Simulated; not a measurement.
# How long does HSE06 take for Hf8CO15?

The system is a supercell of composition Hf8CO15 with a charge of −1 per cell. A run at the HSE06 level (24 atoms, 1×1×1 shifted k mesh) finished in 79 s, on 8 threads of an Arm Neoverse V1, building on an earlier run. Every run below took under five minutes.

Cell: 24 atoms, edges of 7.192, 7.352 and 7.330 Å, angles of 58.7°, 60.8° and 60.5°, 11.41 Å³ per atom. Single points with forces, run with an electronic-structure code. Settings: a 1×1×1 shifted k mesh; spin-polarised; total moment held. Each one ran with 8 threads of an Arm Neoverse V1.

| Method | Basis | Gap (eV) | Largest force (eV/Å) | Net moment (μB) | Wall time | Notes |
| --- | --- | --- | --- | --- | --- | --- |
| PBE | PAW (an earlier set), 550 eV | 1.14 | 0.010 | 1.00 | 7.9 s |  |
| r²SCAN | PAW (an earlier set), 500 eV | 1.73 | 0.118 | 1.00 | 13 s |  |
| HSE06 | PAW (an earlier set), 420 eV | 2.60 | 0.186 | 1.00 | 79 s | started from an earlier run; also populations, field gradients and analysis of states |

No ratio to PBE is drawn for r²SCAN or HSE06, since the runs differ in settings. At one k point in this cell, the results of HSE06 may be off.

The HSE06 run was launched with `dft run input.yaml --threads 8 --pin off --max-ram 18841MiB --backend cpu --events-out ev --progress --plain --runs-dir out`.

Each time is the wall time of a single run on a shared host, where other jobs can slow it. The program was a development build of December 2026, and later builds may differ in speed. With spin, its times can include a search for a lower state. Gaps lie between the cell's highest filled and lowest empty level on the k mesh. The 1×1×1 mesh is coarse, and a denser one would cost more. Results belong to these settings; their convergence is not shown here.
